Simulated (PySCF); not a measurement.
What mPW1PW91 and PBE0 cost for CH13NOSi4

CH13NOSi4 (SMILES C[SiH2]O[SiH2]N([SiH3])[SiH3]) has 20 atoms, and is taken here as neutral and with spin multiplicity 1. An NMR calculation at the PBE0/pcSseg-1 level (212 basis functions) took 94 s in PySCF, on 1 thread of an Arm Neoverse N1. Every run below took under five minutes.

Neighbour distances include: Si–O 1.65 to 1.67 Å, Si–N 1.74 to 1.76 Å, Si–C 1.87 Å, Si–H 1.49 to 1.50 Å. NMR calculations, computed with PySCF 2.14.0 (with in-house routines). Settings: pcSseg-1 (212 functions); density fitting. Each run used 1 thread of an Arm Neoverse N1.

Method    Mean C shielding (ppm)  Mean H shielding (ppm)  HOMO–LUMO gap (eV)  Wall time  Notes
PBE0      184.7                   27.45                   7.65                94 s       also field gradients and fields on a grid
mPW1PW91  183.8                   27.54                   7.72                70 s

No ratio is drawn from the two times, since the runs differ in settings.

Times are wall-clock times, each measured once on a host shared with other jobs, which makes it rough. The results hold for the settings shown, and need not be converged.
